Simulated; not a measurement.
Timings for C5H7NSi2: HF and r²SCAN

C5H7NSi2 (SMILES N#CC1=CC([SiH3])=C[SiH2]1) has 15 atoms, and is taken here as neutral and with spin multiplicity 1. A run at the r²SCAN-D4/def2-SVP level (155 basis functions) needed 3.3 s, on 2 threads of an Intel Xeon at 2.7 GHz. Every run below took under ten seconds.

Neighbour distances include: Si–C 1.89 to 1.90 Å, C–N 1.15 Å, C–C 1.35 to 1.46 Å, Si–H 1.46 to 1.47 Å. Single points, computed with an electronic-structure code. Each run used 2 threads of an Intel Xeon at 2.7 GHz.

Method     Basis                     Energy (hartree)  HOMO–LUMO gap (eV)  Wall time  Notes
r²SCAN-D4  def2-SVP (155 functions)  −827.85525        3.07                3.3 s      no search from other starts
HF         STO-3G (55 functions)     −816.00100        –                   0.51 s

No cost ratio is given, since the runs differ in settings.

The r²SCAN-D4/def2-SVP run was launched with:
    dft run input.yaml --threads 2 --pin off --max-ram 5220MiB --events-out events.jsonl --progress --plain --runs-dir runs

Times are wall-clock times, each measured once on a host shared with other jobs, which makes it rough. The times of the program are those of a development build of December 2026. Unless noted, its times include a search for a lower state from other starts. The results hold for the settings shown, and need not be converged.
